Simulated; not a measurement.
# How long does CCSD(T) take for SiH3S2?

SiH3S2 has 6 atoms, and is taken here with a charge of +1 and with spin multiplicity 1. A run at the CCSD(T)/def2-TZVPP level (168 basis functions) needed 15 s, on 2 threads of an Intel Xeon Platinum 8175M (Skylake). Every run below took under a minute.

Neighbour distances: S–S 2.12 Å, Si–S 2.14 Å, S–H 1.36 Å, Si–H 1.51 Å. Single points, computed with an electronic-structure code. Settings: def2-TZVPP (168 functions). Each one ran with 2 threads of an Intel Xeon Platinum 8175M (Skylake).
- PBE-D4: 1.5 s; energy −1086.91018 hartree
- r²SCAN-D4: 2.9 s; energy −1087.30644 hartree
- B3LYP-D4: 2.3 s; energy −1087.45669 hartree
- PBE0-D4: 2.2 s; energy −1086.99301 hartree, HOMO–LUMO gap 4.53 eV
- ωB97M-V: 6.5 s; energy −1087.32113 hartree
- CCSD(T) (15 frozen orbitals): 15 s; energy −1085.99212 hartree, correlation energy −0.52601 hartree

At the same numerical settings on the same kind of machine, r²SCAN-D4 took about 1.9 times as long as PBE-D4, ωB97M-V about 4.3 times and CCSD(T) about 10 times.

The CCSD(T) run was launched with `dft run in.yaml --threads 2 --pin off --events-out ev --progress --plain --max-ram 4352MiB`.

Each time is the wall time of a single run on a host shared with other jobs, which makes it rough. The program was a development build of December 2026, and later builds may differ in speed. Unless noted, its times include a search for a lower state from other starts. Results belong to these settings; their convergence is not shown here.
